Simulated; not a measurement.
# Ga9As9H24 at 2 levels of theory: results, times and hardware

Ga9As9H24 has 42 atoms, and is taken here as neutral and with spin multiplicity 3, which need not be its ground state. A run at the PBE0-D4/def2-TZVP level (1008 basis functions) finished in 43 s, on one NVIDIA H100 GPU and 11 threads of an AMD EPYC 7R13 (Zen 3). Every run below took under a minute.

Neighbour distances: Ga–As 2.47 to 2.56 Å, As–H 1.53 Å, Ga–H 1.58 Å. Single points, run with an electronic-structure code. Settings: def2-TZVP (1008 functions); unrestricted; no search from other starts; density fitting. Hardware for each run: one NVIDIA H100 GPU and 11 threads of an AMD EPYC 7R13 (Zen 3).

| Method | Energy (hartree) | Wall time | Notes |
| --- | --- | --- | --- |
| PBE-D4 | −37455.75569 | 22 s | started from an earlier run |
| PBE0-D4 | −37456.70611 | 43 s |  |

No ratio is drawn from the two times, since the runs differ in settings.

The PBE0-D4 run was launched with `dft run in.yaml --threads 11 --pin off --events-out ev --progress --plain --max-ram 174080MiB --backend cuda --devices 0, --max-vram 75GiB`.

Each time is the wall time of a single run on a host shared with other jobs, which makes it rough. The program was a development build of December 2026, and later builds may differ in speed. The results hold for the settings shown, and need not be converged.
